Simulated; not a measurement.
# How long does CCSD(T) take for NaAsH?

NaAsH has 3 atoms, and is taken here as neutral and with spin multiplicity 4, which need not be its ground state. A run at the CCSD(T)/def2-QZVPP level (177 basis functions) finished in 59 s, on 1 thread of an Arm Neoverse V1. Every run below took under a minute.

Neighbour distances: Na–As 2.72 Å, As–H 1.54 Å. Single points, run with an electronic-structure code. Settings: def2-QZVPP (177 functions). Hardware for each run: 1 thread of an Arm Neoverse V1.

| Method | Energy (hartree) | Correlation energy (hartree) | Wall time | Notes |
| --- | --- | --- | --- | --- |
| BLYP | −2398.78305 | – | 11 s | unrestricted |
| PBE | −2398.27940 | – | 9.0 s | unrestricted |
| B97M-V | −2398.27582 | – | 29 s | unrestricted |
| r²SCAN | −2398.69136 | – | 18 s | unrestricted |
| HF | −2396.64355 | – | 6.5 s | unrestricted |
| B3LYP | −2398.79042 | – | 11 s | unrestricted |
| PBE0 | −2398.35831 | – | 10 s | unrestricted |
| ωB97M-V | −2398.58033 | – | 33 s | unrestricted |
| B2PLYP | −2398.19795 | – | 17 s | 19 frozen orbitals; unrestricted |
| CCSD(T) | −2396.77470 | −0.13746 | 59 s | 19 frozen orbitals; restricted open-shell |

No ratio to PBE is drawn for the higher levels, because of different settings or searches for a lower state.

The CCSD(T) run was launched with `dft run in.yaml --threads 1 --pin off --events-out ev --progress --plain --max-ram 2393MiB`.

Each time is the wall time of a single run on a shared host, where other jobs can slow it. The times of the program are those of a development build of December 2026. Unless noted, its times include a search for a lower state from other starts. Results belong to these settings; their convergence is not shown here.
